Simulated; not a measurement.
# What HF and r²SCAN cost for BNH5O

BNH5O has 8 atoms, and is taken here with a charge of +1 and with spin multiplicity 1. A run at the r²SCAN-D4/def2-SVP level (67 basis functions) needed 0.76 s, on 2 threads of an Arm Neoverse V2. Every run below took under ten seconds.

Neighbour distances: N–O 1.34 Å, B–O 1.21 Å, N–H 1.02 Å, B–H 1.15 Å. No bond of normal length joins BNH3O, H and H, which come within 0.83 Å. Single points, run with an electronic-structure code. Hardware for each run: 2 threads of an Arm Neoverse V2.
- r²SCAN-D4 (def2-SVP, 67 functions; no search from other starts): 0.76 s; energy −157.21798 hartree
- HF (STO-3G, 20 functions): 0.06 s; energy −154.53366 hartree

No cost ratio is given, since the runs differ in settings.

The r²SCAN-D4/def2-SVP run was launched with `dft run input.yaml --threads 2 --pin off --max-ram 4350MiB --events-out events.jsonl --progress --plain --runs-dir runs`.

Times are wall-clock times, each measured once on a host shared with other jobs, which makes it rough. The program was a development build of December 2026, and later builds may differ in speed. Unless noted, its times include a search for a lower state from other starts. Results belong to these settings; their convergence is not shown here.
